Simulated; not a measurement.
# The cost of calculations on TiO4

TiO4 has 5 atoms, and is taken here as neutral and with spin multiplicity 1. A run at the CCSD(T)/def2-TZVPP level (188 basis functions) finished in 71 s, on 4 threads of an Arm Neoverse V1, building on an earlier run. Every run below took under five minutes.

Neighbour distances: Ti–O 1.80 to 1.81 Å, O–O 1.43 Å. Single points, run with an electronic-structure code. Settings: no search from other starts. Each run used 4 threads of an Arm Neoverse V1.

| Method | Basis | Energy (hartree) | Correlation energy (hartree) | HOMO–LUMO gap (eV) | Wall time | Notes |
| --- | --- | --- | --- | --- | --- | --- |
| LDA | def2-TZVP (169 functions) | −1146.32551 | – | 1.76 | 0.75 s | started from an earlier run |
| PBE-D4 | def2-TZVP (169 functions) | −1149.95007 | – | 1.90 | 1.1 s | started from an earlier run |
| r²SCAN-D4 | def2-TZVP (169 functions) | −1150.27630 | – | 2.31 | 3.0 s | started from an earlier run; also forces |
| HF | 6-31G (63 functions) | −1147.50872 | – | 12.16 | 0.35 s |  |
| B3LYP-D4 | 6-31G (63 functions) | −1150.14649 | – | 3.83 | 0.95 s |  |
| CAM-B3LYP-D4 | def2-TZVP (169 functions) | −1150.35708 | – | 6.96 | 2.0 s | started from an earlier run |
| PBE0-D4 | def2-TZVP (169 functions) | −1149.90703 | – | 4.47 | 2.3 s | started from an earlier run |
| MP2 | def2-TZVP (169 functions) | −1149.19923 | −1.35751 | – | 1.5 s | 9 frozen orbitals; started from an earlier run |
| RPA@PBE | def2-TZVP (169 functions) | −1149.72387 | −2.00878 | – | 2.8 s | 9 frozen orbitals; started from an earlier run |
| CCSD(T) | def2-TZVPP (188 functions) | −1149.29539 | −1.44791 | – | 71 s | 9 frozen orbitals; started from an earlier run |

No ratio to PBE-D4/def2-TZVP is drawn for the higher levels, because of different settings or a start from an earlier run.

The CCSD(T)/def2-TZVPP run was launched with `dft run in.yaml --threads 4 --pin off --events-out ev --progress --plain --max-ram 4787MiB`.

Each time is the wall time of a single run on a host shared with other jobs, which makes it rough. The program was a development build of December 2026, and later builds may differ in speed. The results hold for the settings shown, and need not be converged.
